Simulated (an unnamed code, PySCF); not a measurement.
# The cost of calculations on C4H5Br

C4H5Br (SMILES BrC12CC1C2) has 10 atoms, and is taken here as neutral and with spin multiplicity 1. A run at the B3LYP/6-31G** level (113 basis functions) finished in 2.0 min in PySCF, on 1 thread of an Intel Xeon at 2.5 GHz (Skylake/Cascade Lake).

Neighbour distances: C–Br 1.89 Å, C–C 1.48 to 1.50 Å, C–H 1.07 to 1.09 Å. Single points with forces, computed with PySCF 2.14.0. Each one ran with 1 thread of an Intel Xeon at 2.5 GHz (Skylake/Cascade Lake).
- BLYP (pcseg-1, 108 functions): 2.0 min; energy −2729.12758 hartree, HOMO–LUMO gap 4.87 eV, dipole 1.19 D
- HF (def2-SVP, 113 functions): 39 s; energy −2726.27482 hartree, HOMO–LUMO gap 14.03 eV, dipole 1.48 D
- B3LYP (6-31G**, 113 functions): 2.0 min; energy −2729.22287 hartree, HOMO–LUMO gap 6.55 eV, dipole 1.48 D
- PBE0 (def2-SVP, 113 functions): 1.7 min; energy −2728.60041 hartree, HOMO–LUMO gap 7.25 eV, dipole 1.30 D

At the same numerical settings on the same kind of machine, PBE0/def2-SVP took about 2.6 times as long as HF/def2-SVP. No ratio to HF/def2-SVP is drawn for B3LYP/6-31G**, since the runs differ in settings.

Neighbour distances: C–Br 1.89 Å, C–C 1.48 to 1.50 Å, C–H 1.07 to 1.09 Å. Single point, computed with the unnamed code. Settings: def2-SVP (113 functions); no search from other starts. r²SCAN-D4 result: energy −2728.97746 hartree.

The B3LYP/6-31G** run was launched with `OMP_NUM_THREADS=1 python calc.py`.

Each time is the wall time of a single run on a host shared with other jobs, which makes it rough. The unnamed code was a development build of December 2026. Results belong to these settings; their convergence is not shown here.
